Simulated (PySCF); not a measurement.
# C6H10O2S: results and run times by method

C6H10O2S (SMILES C=CCS(=O)(=O)CC=C) has 19 atoms, and is taken here as neutral and with spin multiplicity 1. An NMR calculation at the PBE0/pcSseg-1 level (210 basis functions) took 35 s in PySCF, on 1 thread of an Arm Neoverse V1. Every run below took under a minute.

Neighbour distances: S–O 1.46 Å, C–S 1.81 Å, C–C 1.33 to 1.49 Å, C–H 1.09 to 1.10 Å. NMR calculations, run with PySCF 2.14.0 (with in-house routines). Settings: pcSseg-1 (210 functions); density fitting. Each run used 1 thread of an Arm Neoverse V1.
- PBE0 (continuum solvent, dichloromethane): 35 s; mean C shielding 73.9 ppm, mean H shielding 26.16 ppm, HOMO–LUMO gap 6.96 eV
- WP04 (continuum solvent, chloroform): 36 s; mean C shielding 62.9 ppm, mean H shielding 26.69 ppm, HOMO–LUMO gap 5.95 eV
- ωB97X-D (continuum solvent, chloroform): 48 s; mean C shielding 73.7 ppm, mean H shielding 26.34 ppm, HOMO–LUMO gap 10.56 eV

No ratio to PBE0 is drawn for WP04 or ωB97X-D, since the runs differ in settings.

Each time is the wall time of a single run on a host shared with other jobs, which makes it rough. The results hold for the settings shown, and need not be converged.
